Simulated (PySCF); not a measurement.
# C2H6O5S2 at 2 levels of theory: results, times and hardware

C2H6O5S2 (SMILES CS(=O)(=O)CS(=O)(=O)O) has 15 atoms, and is taken here as neutral and with spin multiplicity 1. A TDDFT calculation at the PBE0/def2-SVPD level (257 basis functions) finished in 83 s in PySCF, on 1 thread of an Arm Neoverse V1. Every run below took under five minutes.

Neighbour distances: S–O 1.42 to 1.56 Å, C–S 1.80 to 1.81 Å, O–H 0.98 Å, C–H 1.08 Å. TDDFT calculations with polarisability, computed with PySCF 2.14.0 (with in-house routines). Settings: def2-SVPD (257 functions); density fitting. Each one ran with 1 thread of an Arm Neoverse V1.
- OLYP (1 singlet and 2 triplets; continuum solvent, water): 43 s; lowest singlet excitation 6.73 eV, HOMO–LUMO gap 6.68 eV
- PBE0 (6 singlets and 2 triplets): 83 s; lowest singlet excitation 7.68 eV, HOMO–LUMO gap 8.99 eV

No ratio is drawn from the two times, since the runs differ in settings.

Times are wall-clock times, each measured once on a host shared with other jobs, which makes it rough. Results belong to these settings; their convergence is not shown here.
